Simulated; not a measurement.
# What r²SCAN and HSE06 cost for Mg32O31F

The system is a supercell of composition Mg32O31F with a charge of +1 per cell. A run at the HSE06 level (64 atoms, 1×1×1 shifted k mesh) needed 3.5 min, on 7 threads of an Arm Neoverse V2. Every run below took under five minutes.

Cell: 64 atoms, edges of 8.429 Å, angles of 90°, 9.36 Å³ per atom. Single points with forces, populations and analysis of states, computed with an electronic-structure code. Settings: a 1×1×1 shifted k mesh; no spin polarisation; symmetry off. Hardware for each run: 7 threads of an Arm Neoverse V2.
- r²SCAN (plane waves to 500 eV with PAW): 32 s; gap 6.47 eV, largest force 0.017 eV/Å
- HSE06 (plane waves to 420 eV with PAW): 3.5 min; gap 7.38 eV, largest force 0.061 eV/Å

No ratio is drawn from the two times, since the runs differ in settings.

The HSE06 run was launched with `dft run in.yaml --threads 7 --pin off --max-ram 13300MiB --runs-dir r --events-out ev --progress --plain`.

Times are wall-clock times, each measured once on a host shared with other jobs, which makes it rough. The times of the program are those of a development build of December 2026. Gaps lie between the cell's highest filled and lowest empty level on the k mesh. The 1×1×1 mesh is coarse, and a denser one would cost more. The results hold for the settings shown, and need not be converged.
